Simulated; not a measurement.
# GeSiH: results and run times by method

GeSiH has 3 atoms, and is taken here with a charge of +1 and with spin multiplicity 5, which need not be its ground state. A run at the CCSDTQ/cc-pVDZ level (50 basis functions) needed 21 s, on one NVIDIA H100 GPU and 2 threads of an AMD EPYC 7R13 (Zen 3).

Neighbour distances: Ge–Si 2.39 Å, Si–H 1.52 Å. Single points, computed with an electronic-structure code. Settings: unrestricted.

| Method | Basis | Energy (hartree) | Correlation energy (hartree) | Wall time | Hardware | Notes |
| --- | --- | --- | --- | --- | --- | --- |
| PBE | cc-pVTZ (91 functions) | −2366.22112 | – | 3.5 s | 1 thread, AMD EPYC 7R13 (Zen 3) |  |
| r²SCAN | cc-pVTZ (91 functions) | −2366.64656 | – | 10 s | 1 thread, AMD EPYC 7R13 (Zen 3) |  |
| HF | cc-pVTZ (91 functions) | −2364.54373 | – | 2.9 s | 1 thread, AMD EPYC 7R13 (Zen 3) |  |
| B3LYP | cc-pVTZ (91 functions) | −2366.74283 | – | 3.1 s | 1 thread, AMD EPYC 7R13 (Zen 3) |  |
| PBE0 | cc-pVTZ (91 functions) | −2366.29879 | – | 2.6 s | 1 thread, AMD EPYC 7R13 (Zen 3) |  |
| ωB97M-V | cc-pVTZ (91 functions) | −2366.53817 | – | 15 s | 1 thread, AMD EPYC 7R13 (Zen 3) |  |
| B2PLYP | cc-pVTZ (91 functions) | −2366.14580 | – | 4.7 s | 1 thread, AMD EPYC 7R13 (Zen 3) | 19 frozen orbitals |
| RPA@PBE | cc-pVTZ (91 functions) | −2364.79841 | −0.29009 | 4.9 s | 1 thread, AMD EPYC 7R13 (Zen 3) | 19 frozen orbitals |
| CCSD(T) | cc-pVTZ (91 functions) | −2364.70032 | −0.15659 | 12 s | 1 thread, AMD EPYC 7R13 (Zen 3) | 19 frozen orbitals |
| CCSDT(Q) | cc-pVTZ (91 functions) | −2364.70246 | −0.15873 | 16 s | 1 × NVIDIA H100 + 2 threads, AMD EPYC 7R13 (Zen 3) | 19 frozen orbitals |
| CCSDTQ | cc-pVDZ (50 functions) | −2364.59558 | −0.13446 | 21 s | 1 × NVIDIA H100 + 2 threads, AMD EPYC 7R13 (Zen 3) | 19 frozen orbitals |

No ratio to PBE/cc-pVTZ is drawn for the higher levels, because of different hardware or settings or searches for a lower state. CCSDT(Q)/cc-pVTZ lies 2.14 millihartree below CCSD(T)/cc-pVTZ.

The CCSDTQ/cc-pVDZ run was launched with `dft run in.yaml --threads 2 --pin off --events-out ev --progress --plain --max-ram 24576MiB --backend cuda --devices 0, --max-vram 18GiB`.

Times are wall-clock times, each measured once on a shared host, where other jobs can slow it. Other jobs may have used the GPU too. The program was a development build of December 2026, and later builds may differ in speed. Unless noted, its times include a search for a lower state from other starts. Results belong to these settings; their convergence is not shown here.
